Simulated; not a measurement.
Timings for CH5FInNSi: LDA, CCSD(T) and more

CH5FInNSi has 10 atoms, and is taken here as neutral and with spin multiplicity 1. A run at the CCSD(T)/def2-TZVPP level (255 basis functions) needed 4.3 min, on 4 threads of an Arm Neoverse V2. Every run below took under five minutes.

Neighbour distances include: In–Si 2.81 Å, In–F 1.94 Å, In–N 2.06 Å, In–C 2.16 Å. Single points, computed with an electronic-structure code. Settings: core potential. Hardware for each run: 4 threads of an Arm Neoverse V2.

Method      Basis                       Energy (hartree)  Correlation energy (hartree)  HOMO–LUMO gap (eV)  Dipole (D)  Wall time  Notes
LDA         def2-TZVPP (255 functions)  −672.54362        –                             3.27                –           1.6 s
revPBE-D4   def2-TZVPP (255 functions)  −675.42945        –                             3.40                –           2.3 s
B97M-V      def2-TZVPP (255 functions)  −675.36686        –                             3.70                –           9.5 s
r²SCAN-D4   def2-TZVPP (255 functions)  −675.43528        –                             3.83                1.38        6.0 s      also forces
HSE06-D4    def2-TZVPP (255 functions)  −675.13980        –                             4.70                –           4.0 s
PBE0-D4     def2-TZVPP (255 functions)  −675.15723        –                             5.47                –           3.5 s
r²SCANh-D4  def2-TZVPP (255 functions)  −675.40824        –                             4.61                –           6.5 s
PBE-QIDH    def2-TZVPP (255 functions)  −674.83880        –                             –                   –           7.0 s      12 frozen orbitals
MP2         def2-QZVPP (473 functions)  −674.26048        −1.29331                      –                   –           21 s       12 frozen orbitals
RPA@PBE     def2-TZVPP (255 functions)  −674.48429        −1.61668                      –                   –           7.5 s      12 frozen orbitals
CCSD(T)     def2-TZVPP (255 functions)  −674.04805        −1.10120                      –                   –           4.3 min    12 frozen orbitals

With matching settings and hardware, PBE-QIDH/def2-TZVPP took about 4.5 times as long as LDA/def2-TZVPP, RPA@PBE/def2-TZVPP about 4.8 times and CCSD(T)/def2-TZVPP about 170 times. No ratio to LDA/def2-TZVPP is drawn for r²SCAN-D4/def2-TZVPP or MP2/def2-QZVPP, since the runs differ in settings.

The CCSD(T)/def2-TZVPP run was launched with:
    dft run in.yaml --threads 4 --pin off --events-out ev --progress --plain --max-ram 10444MiB

Times are wall-clock times, each measured once on a host shared with other jobs, which makes it rough. The times of the program are those of a development build of December 2026. Unless noted, its times include a search for a lower state from other starts. Results belong to these settings; their convergence is not shown here.
